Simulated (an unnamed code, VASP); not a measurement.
What r²SCAN cost for Hg2I3Br

The system is a crystal of composition Hg2I3Br. A relaxation of cell and atoms at the r²SCAN+rVV10 level (6 atoms, 6×4×4 k mesh) took 5.9 min in the unnamed code, on 2 threads of an Arm Neoverse V2.

Starting cell: 6 atoms, space group Pmm2, edges of 3.862, 5.347 and 9.582 Å, angles of 90°, 32.97 Å³ per atom. Relaxation of cell and atoms, computed with the unnamed code. Further output: fields on a grid. Settings: plane waves to 500 eV with PAW; a 6×4×4 k mesh; no spin polarisation. r²SCAN+rVV10 took 5.9 min on 2 threads of an Arm Neoverse V2. Result: relaxed volume 33.96 Å³/atom, no gap.

The cell is the same as at the start above. Single point with forces and stress, run with VASP 6.6.1. Settings: plane waves to 500 eV with PAW (Br, Hg, I); a 4×4×2 k mesh; no spin polarisation; PBEsol, with 1 MPI rank on an AMD EPYC (Zen 5). Result: no gap, pressure 0.1 GPa, largest force 0.015 eV/Å.

The r²SCAN+rVV10 run was launched with:
    dft run input.yaml --threads 2 --pin off --max-ram 2211MiB --backend cpu --events-out ev --progress --plain --runs-dir out

Each time is the wall time of a single run on a host shared with other jobs, which makes it rough. The times of the unnamed code are those of a development build of December 2026. The results hold for the settings shown, and need not be converged.
